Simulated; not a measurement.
# CH2BIZn: results and run times by method

CH2BIZn has 6 atoms, and is taken here as neutral and with spin multiplicity 1. A run at the r²SCAN-D4/def2-SVP level (95 basis functions) took 3.9 s, on 1 thread of an Arm Neoverse V1. Every run below took under ten seconds.

Neighbour distances include: Zn–I 2.95 Å, C–I 2.15 Å, Zn–C 1.98 Å, B–C 1.36 Å. Single points, computed with an electronic-structure code. Each one ran with 1 thread of an Arm Neoverse V1.

| Method | Basis | Energy (hartree) | Wall time | Notes |
| --- | --- | --- | --- | --- |
| r²SCAN-D4 | def2-SVP (95 functions) | −2140.91796 | 3.9 s | no search from other starts; core potential |
| HF | STO-3G (57 functions) | −8670.73924 | 2.9 s |  |

No ratio is drawn from the two times, since the runs differ in settings.

The r²SCAN-D4/def2-SVP run was launched with `dft run input.yaml --threads 1 --pin off --max-ram 2610MiB --events-out events.jsonl --progress --plain --runs-dir runs`.

Each time is the wall time of a single run on a shared host, where other jobs can slow it. The program was a development build of December 2026, and later builds may differ in speed. Unless noted, its times include a search for a lower state from other starts. Results belong to these settings; their convergence is not shown here.
